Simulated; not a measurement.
# How long does CCSD(T) take for SiH3OCl?

SiH3OCl has 6 atoms, and is taken here as neutral and with spin multiplicity 1. A run at the CCSD(T)/def2-TZVPP level (157 basis functions) needed 16 s, on 2 threads of an Arm Neoverse V1. Every run below took under a minute.

Neighbour distances: Si–Cl 2.06 Å, Si–O 1.63 Å, Si–H 1.47 to 1.48 Å, O–H 0.96 Å. Single points, run with an electronic-structure code. Each one ran with 2 threads of an Arm Neoverse V1.

| Method | Basis | Energy (hartree) | Correlation energy (hartree) | HOMO–LUMO gap (eV) | Wall time | Notes |
| --- | --- | --- | --- | --- | --- | --- |
| BLYP-D4 | def2-TZVPP (157 functions) | −826.86215 | – | – | 1.4 s |  |
| PBE-D4 | def2-TZVPP (157 functions) | −826.45526 | – | – | 1.4 s |  |
| B97M-V | def2-TZVPP (157 functions) | −826.65894 | – | – | 6.0 s |  |
| r²SCAN-D4 | def2-TZVPP (157 functions) | −826.78338 | – | – | 3.0 s |  |
| B3LYP-D4 | def2-TZVPP (157 functions) | −826.92151 | – | – | 1.9 s |  |
| PBE0-D4 | def2-TZVPP (157 functions) | −826.52329 | – | 9.05 | 1.8 s |  |
| ωB97M-V | def2-TZVPP (157 functions) | −826.80677 | – | – | 6.0 s |  |
| B2PLYP | def2-TZVPP (157 functions) | −826.57868 | – | – | 3.0 s | 11 frozen orbitals |
| MP2 | def2-QZVPP (287 functions) | −825.83694 | −0.60419 | – | 8.0 s | 11 frozen orbitals |
| RPA@PBE | def2-TZVPP (157 functions) | −826.08055 | −0.91396 | – | 2.6 s | 11 frozen orbitals |
| CCSD(T) | def2-TZVPP (157 functions) | −825.81504 | −0.60835 | – | 16 s | 11 frozen orbitals |

With matching settings and hardware, B2PLYP/def2-TZVPP took about 2.1 times as long as PBE-D4/def2-TZVPP, RPA@PBE/def2-TZVPP about 1.9 times and CCSD(T)/def2-TZVPP about 11 times. No ratio to PBE-D4/def2-TZVPP is drawn for MP2/def2-QZVPP, since the runs differ in settings.

The CCSD(T)/def2-TZVPP run was launched with `dft run in.yaml --threads 2 --pin off --events-out ev --progress --plain --max-ram 4352MiB`.

Each time is the wall time of a single run on a host shared with other jobs, which makes it rough. The program was a development build of December 2026, and later builds may differ in speed. Unless noted, its times include a search for a lower state from other starts. The results hold for the settings shown, and need not be converged.
